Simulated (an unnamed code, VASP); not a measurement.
# How long does HSE06 take for Mg31S33?

The system is a supercell of composition Mg31S33 with a charge of −2 per cell. A run at the HSE06 level (64 atoms, 1×1×1 shifted k mesh) finished in 14 s in the unnamed code, on one NVIDIA GB200 GPU and 8 threads of an Arm Neoverse V2.

Cell: 64 atoms, edges of 10.364 Å, angles of 90°, 17.39 Å³ per atom. Single point with forces, populations and analysis of states, computed with the unnamed code. Settings: plane waves to 420 eV with PAW; a 1×1×1 shifted k mesh; no spin polarisation; symmetry off. HSE06 took 14 s on one NVIDIA GB200 GPU and 8 threads of an Arm Neoverse V2. Result: gap 3.76 eV, largest force 0.447 eV/Å.

The cell is the same as above. Single point with forces and stress, run with VASP 6.6.1. Settings: plane waves to 520 eV with PAW (Mg, S); a 1×1×1 shifted k mesh; no spin polarisation; symmetry off; PBEsol. Result: largest force 0.180 eV/Å.

The HSE06 run was launched with `dft run in.yaml --threads 8 --pin off --max-ram 118750MiB --runs-dir r --events-out ev --progress --plain --backend cuda --devices 0, --max-vram 170GiB`.

Each time is the wall time of a single run on a shared host, where other jobs can slow it. Other jobs may have used the GPU too. The unnamed code was a development build of December 2026, and later builds may differ in speed. Gaps lie between the cell's highest filled and lowest empty level on the k mesh. The results hold for the settings shown, and need not be converged.
